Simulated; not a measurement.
# C4H2ClFN2: results and run times by method

C4H2ClFN2 (SMILES Fc1cncc(Cl)n1) has 10 atoms, and is taken here as neutral and with spin multiplicity 1. A run at the CCSD(T)/def2-SVP level (126 basis functions) took 61 s, on 2 threads of an Intel Xeon at 2.5 GHz (Skylake/Cascade Lake). Every run below took under five minutes.

Neighbour distances include: C–Cl 1.74 Å, C–F 1.33 Å, C–N 1.32 to 1.34 Å, C–C 1.41 Å. Single points, run with an electronic-structure code. Each run used 2 threads of an Intel Xeon at 2.5 GHz (Skylake/Cascade Lake).

| Method | Basis | Energy (hartree) | Correlation energy (hartree) | Wall time | Notes |
| --- | --- | --- | --- | --- | --- |
| MP2 | def2-TZVPP (287 functions) | −822.04294 | −1.44318 | 34 s | 12 frozen orbitals |
| CCSD(T) | def2-SVP (126 functions) | −821.23856 | −1.21974 | 61 s | 12 frozen orbitals |

No ratio is drawn from the two times, since the runs differ in settings.

Another geometry was used too. Neighbour distances include: C–Cl 1.71 Å, C–F 1.33 Å, C–N 1.32 Å, C–C 1.39 to 1.40 Å. Single point, computed with an electronic-structure code. Settings: def2-SVP (126 functions); no search from other starts. r²SCAN-D4 took 2.5 s on 2 threads of an Arm Neoverse V2. Result: energy −822.53231 hartree.

The CCSD(T)/def2-SVP run was launched with `dft run input.yaml --threads 2 --pin off --max-ram 5220MiB --events-out events.jsonl --progress --plain --runs-dir runs`.

Each time is the wall time of a single run on a shared host, where other jobs can slow it. The program was a development build of December 2026, and later builds may differ in speed. Unless noted, its times include a search for a lower state from other starts. Results belong to these settings; their convergence is not shown here.
